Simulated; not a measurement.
SiPH4O2 at 5 levels of theory: results, times and hardware

SiPH4O2 has 8 atoms, and is taken here as neutral and with spin multiplicity 2. A run at the MP2/def2-SVP level (84 basis functions) took 1.4 s, on 1 thread of an Arm Neoverse V1. Every run below took under a minute.

Neighbour distances include: P–O 1.68 Å, Si–O 1.67 to 1.68 Å, P–H 1.43 Å, Si–H 1.49 Å. Single points, run with an electronic-structure code. Settings: def2-SVP (84 functions); unrestricted. Each one ran with 1 thread of an Arm Neoverse V1.

Method   Energy (hartree)  Correlation energy (hartree)  Wall time  Notes
PBE      −782.93177        –                             3.3 s
HF       −781.44497        –                             1.4 s
B3LYP    −783.44206        –                             3.9 s
ωB97M-V  −783.30942        –                             20 s
MP2      −782.01157        −0.56660                      1.4 s      12 frozen orbitals

No ratio to PBE is drawn for B3LYP, ωB97M-V or MP2, because of searches for a lower state.

The MP2 run was launched with:
    dft run molecule.yaml --threads 1 --pin off --max-ram 3480MiB --events-out events.jsonl --progress --plain --runs-dir runs

Times are wall-clock times, each measured once on a host shared with other jobs, which makes it rough. The times of the program are those of a development build of December 2026. Unless noted, its times include a search for a lower state from other starts. The results hold for the settings shown, and need not be converged.
